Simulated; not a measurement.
# How long does r²SCAN take for LiPt2Al?

The system is a crystal of composition LiPt2Al. A relaxation of cell and atoms at the r²SCAN level (4 atoms, 14×14×14 k mesh) took 44 s, on 1 thread of an Intel Xeon 6975P-C (Granite Rapids). Every run below took under a minute.

Starting cell: 4 atoms, space group Fm-3m, edges of 4.256 Å, angles of 60°, 13.62 Å³ per atom. Relaxations of cell and atoms, computed with an electronic-structure code. Settings: a 14×14×14 k mesh; no spin polarisation.

| Method | Basis | Relaxed volume (Å³/atom) | Gap (eV) | Wall time | Hardware |
| --- | --- | --- | --- | --- | --- |
| PBE | PAW, 420 eV | 13.60 | none | 21 s | 1 thread, Arm Neoverse V1 |
| r²SCAN | PAW, 500 eV | 13.27 | none | 44 s | 1 thread, Intel Xeon 6975P-C (Granite Rapids) |

No ratio is drawn from the two times, since the runs differ in hardware and settings.

The r²SCAN run was launched with `dft run input.yaml --threads 1 --pin off --max-ram 2560MiB --backend cpu --events-out ev --progress --plain --runs-dir out`.

Each time is the wall time of a single run on a shared host, where other jobs can slow it. The times of the program are those of a development build of December 2026. The results hold for the settings shown, and need not be converged.
